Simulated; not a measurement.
How long does r²SCAN take for Mo5B2Si?

The system is a crystal of composition Mo5B2Si. A relaxation of cell and atoms at the r²SCAN level (16 atoms, 5×5×5 k mesh) needed 48 s, on 6 threads of an Intel Xeon Platinum 8375C (Ice Lake).

Starting cell: 16 atoms, space group I4/mcm, edges of 6.970 Å, angles of 128.9°, 128.9° and 75.1°, 12.47 Å³ per atom. Relaxations of cell and atoms, computed with an electronic-structure code. Settings: no spin polarisation.

Method  Basis                         k mesh  Relaxed volume (Å³/atom)  Gap (eV)  Wall time  Hardware
PBE     PAW, 420 eV                   8×8×8   12.70                     none      1.7 min    2 threads, AMD EPYC 9R45 (Zen 5)
r²SCAN  PAW (an earlier set), 500 eV  5×5×5   12.58                     none      48 s       6 threads, Intel Xeon Platinum 8375C (Ice Lake)

No ratio is drawn from the two times, since the runs differ in hardware and settings.

The r²SCAN run was launched with:
    dft run input.yaml --threads 6 --pin off --max-ram 14336MiB --backend cpu --events-out ev --progress --plain --runs-dir out

Each time is the wall time of a single run on a shared host, where other jobs can slow it. The program was a development build of December 2026, and later builds may differ in speed. The results hold for the settings shown, and need not be converged.
